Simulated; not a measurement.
# The cost of calculations on C3H8BClFN

C3H8BClFN (SMILES CC(C)NB(F)Cl) has 15 atoms, and is taken here as neutral and with spin multiplicity 1. A run at the CCSD(T)/def2-TZVPP level (340 basis functions) needed 10 s, on one NVIDIA H100 GPU and 2 threads of an AMD EPYC 7R13 (Zen 3). Every run below took under a minute.

Neighbour distances include: B–Cl 1.77 Å, B–F 1.33 Å, C–N 1.45 Å, C–C 1.52 Å. Single points, computed with an electronic-structure code. Each one ran with one NVIDIA H100 GPU and 2 threads of an AMD EPYC 7R13 (Zen 3).

| Method | Basis | Energy (hartree) | Correlation energy (hartree) | HOMO–LUMO gap (eV) | Dipole (D) | Wall time | Notes |
| --- | --- | --- | --- | --- | --- | --- | --- |
| PBE-D4 | def2-TZVPP (340 functions) | −758.52584 | – | 6.38 | 2.99 | 3.7 s | also forces |
| r²SCAN-D4 | def2-TZVPP (340 functions) | −758.88588 | – | 7.17 | 3.03 | 2.6 s | also forces |
| PBE0-D4 | def2-TZVPP (340 functions) | −758.59414 | – | 8.53 | – | 2.3 s |  |
| ωB97M-V | def2-TZVPP (340 functions) | −758.93247 | – | 12.16 | 2.98 | 3.5 s | also forces |
| ωB97X-V | def2-TZVPP (340 functions) | −758.91903 | – | 12.72 | – | 2.5 s |  |
| B2PLYP | def2-TZVPP (340 functions) | −758.71152 | – | – | – | 2.8 s | 11 frozen orbitals |
| MP2 | def2-QZVPP (652 functions) | −758.02105 | −1.36454 | – | – | 4.4 s | 11 frozen orbitals |
| CCSD(T) | def2-TZVPP (340 functions) | −758.00381 | −1.37355 | – | – | 10 s | 11 frozen orbitals |

No ratio to PBE-D4/def2-TZVPP is drawn for the higher levels, because of different settings or a GPU on a shared host.

The CCSD(T)/def2-TZVPP run was launched with `dft run in.yaml --threads 2 --pin off --events-out ev --progress --plain --max-ram 22528MiB --backend cuda --devices 0, --max-vram 18GiB`.

Times are wall-clock times, each measured once on a shared host, where other jobs can slow it. Other jobs may have used the GPU too. The times of the program are those of a development build of December 2026. Unless noted, its times include a search for a lower state from other starts. The results hold for the settings shown, and need not be converged.
